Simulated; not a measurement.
# What HF and r²SCAN cost for CH3Cl3Zr

CH3Cl3Zr has 8 atoms, and is taken here as neutral and with spin multiplicity 1. A run at the r²SCAN-D4/def2-SVP level (114 basis functions) took 2.5 s, on 2 threads of an Arm Neoverse V2. Every run below took under ten seconds.

Neighbour distances: Zr–Cl 2.30 to 2.68 Å, Zr–C 2.10 Å, Cl–H 1.32 Å. No bond of normal length joins CHCl3Zr, H and H, which come within 0.81 Å. Single points, computed with an electronic-structure code. Each one ran with 2 threads of an Arm Neoverse V2.
- r²SCAN-D4 (def2-SVP, 114 functions; no search from other starts; core potential): 2.5 s; energy −1466.89013 hartree, HOMO–LUMO gap 0.27 eV
- HF (STO-3G, 62 functions): 1.6 s; energy −4906.01788 hartree

No ratio is drawn from the two times, since the runs differ in settings.

The r²SCAN-D4/def2-SVP run was launched with `dft run input.yaml --threads 2 --pin off --max-ram 5220MiB --events-out events.jsonl --progress --plain --runs-dir runs`.

Each time is the wall time of a single run on a host shared with other jobs, which makes it rough. The program was a development build of December 2026, and later builds may differ in speed. Unless noted, its times include a search for a lower state from other starts. The results hold for the settings shown, and need not be converged.
